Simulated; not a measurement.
# Ag: results and run times by method

The system is a crystal of composition Ag. A run at the r²SCAN level (8 atoms, 8×8×8 k mesh) took 6.0 min, on 1 thread of an Arm Neoverse V2. Every run below took under ten minutes.

Cell: 8 atoms, space group I-43d, edges of 5.727 Å, angles of 109.5°, 18.07 Å³ per atom. Single points with forces, stress, bands on a path, DOS, Bader charges, populations and fields on a grid, run with an electronic-structure code. Settings: an 8×8×8 k mesh; no spin polarisation. Each one ran with 1 thread of an Arm Neoverse V2.

| Method | Basis | Gap (eV) | Pressure (GPa) | Largest force (eV/Å) | Wall time |
| --- | --- | --- | --- | --- | --- |
| PBE | PAW, 420 eV | none | 0.0 | 0.002 | 4.4 min |
| PBEsol | PAW, 420 eV | none | −6.6 | 0.019 | 4.3 min |
| r²SCAN | PAW, 500 eV | none | −3.0 | 0.007 | 6.0 min |

No ratio to PBE is drawn for r²SCAN, since the runs differ in settings.

The r²SCAN run was launched with `dft run input.yaml --threads 1 --pin off --max-ram 2560MiB --backend cpu --events-out ev --progress --plain --runs-dir out`.

Each time is the wall time of a single run on a shared host, where other jobs can slow it. The program was a development build of December 2026, and later builds may differ in speed. Results belong to these settings; their convergence is not shown here.
